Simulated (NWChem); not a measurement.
CH3FGeO: results and run times by method

CH3FGeO (SMILES O=[CH][GeH2][F]) has 7 atoms, and is taken here as neutral and with spin multiplicity 1. A run at the B3LYP/6-31G* level needed 59 s in NWChem, on 1 thread of an Intel Xeon Platinum 8375C (Ice Lake). Every run below took under five minutes.

Neighbour distances include: Ge–F 1.75 Å, Ge–C 2.02 Å, C–O 1.19 Å, Ge–H 1.51 Å. Single points with forces, computed with NWChem 7.3.0. Each one ran with 1 thread of an Intel Xeon Platinum 8375C (Ice Lake).

Method  Basis                 Energy (hartree)  Dipole (D)  Wall time  Notes
HF      3-21G (55 functions)  −2278.08254       1.88        7.2 s
B3LYP   6-31G*                −2291.73135       –           59 s       Cartesian functions

No cost ratio is given, since the runs differ in settings.

The B3LYP/6-31G* run was launched with:
    nwchem ch3fgeo.nw > ch3fgeo.out

Each time is the wall time of a single run on a shared host, where other jobs can slow it. Results belong to these settings; their convergence is not shown here.
